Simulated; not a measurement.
# CH3AlBrF: results and run times by method

CH3AlBrF has 7 atoms, and is taken here as neutral and with spin multiplicity 1. A run at the CCSD(T)/def2-TZVPP level (194 basis functions) took 33 s, on 8 threads of an Arm Neoverse V1. Every run below took under a minute.

Neighbour distances: Al–Br 2.25 Å, Al–F 1.65 Å, Al–C 1.93 Å, C–H 1.09 Å. The geometry need not be a minimum. Single points, computed with an electronic-structure code. Hardware for each run: 8 threads of an Arm Neoverse V1.

| Method | Basis | Energy (hartree) | Correlation energy (hartree) | HOMO–LUMO gap (eV) | Wall time | Notes |
| --- | --- | --- | --- | --- | --- | --- |
| BLYP-D4 | def2-TZVPP (194 functions) | −2956.57684 | – | – | 0.90 s |  |
| PBE-D4 | def2-TZVPP (194 functions) | −2955.89442 | – | – | 0.90 s |  |
| B97M-V | def2-TZVPP (194 functions) | −2956.01348 | – | – | 3.6 s |  |
| r²SCAN-D4 | def2-TZVPP (194 functions) | −2956.46474 | – | – | 1.9 s |  |
| B3LYP-D4 | def2-TZVPP (194 functions) | −2956.63173 | – | – | 1.1 s |  |
| PBE0-D4 | def2-TZVPP (194 functions) | −2956.01488 | – | 7.92 | 1.2 s |  |
| ωB97M-V | def2-TZVPP (194 functions) | −2956.36357 | – | – | 3.7 s |  |
| PBE-QIDH | def2-TZVPP (194 functions) | −2955.60096 | – | – | 2.2 s | 16 frozen orbitals |
| MP2 | def2-QZVPP (363 functions) | −2954.82337 | −1.13610 | – | 6.5 s | 16 frozen orbitals |
| RPA@PBE | def2-TZVPP (194 functions) | −2954.78062 | −1.20569 | – | 1.9 s | 16 frozen orbitals |
| CCSD(T) | def2-TZVPP (194 functions) | −2954.44752 | −0.82368 | – | 33 s | 16 frozen orbitals |

On like hardware and at like settings, PBE-QIDH/def2-TZVPP took about 0.60 times as long as B97M-V/def2-TZVPP, RPA@PBE/def2-TZVPP about 0.53 times and CCSD(T)/def2-TZVPP about 9.0 times. A ratio under one can come from fewer iterations or a quieter host. No ratio to B97M-V/def2-TZVPP is drawn for MP2/def2-QZVPP, since the runs differ in settings.

The CCSD(T)/def2-TZVPP run was launched with `dft run in.yaml --threads 8 --pin off --events-out ev --progress --plain --max-ram 19148MiB`.

Times are wall-clock times, each measured once on a host shared with other jobs, which makes it rough. The times of the program are those of a development build of December 2026. Unless noted, its times include a search for a lower state from other starts. The results hold for the settings shown, and need not be converged.
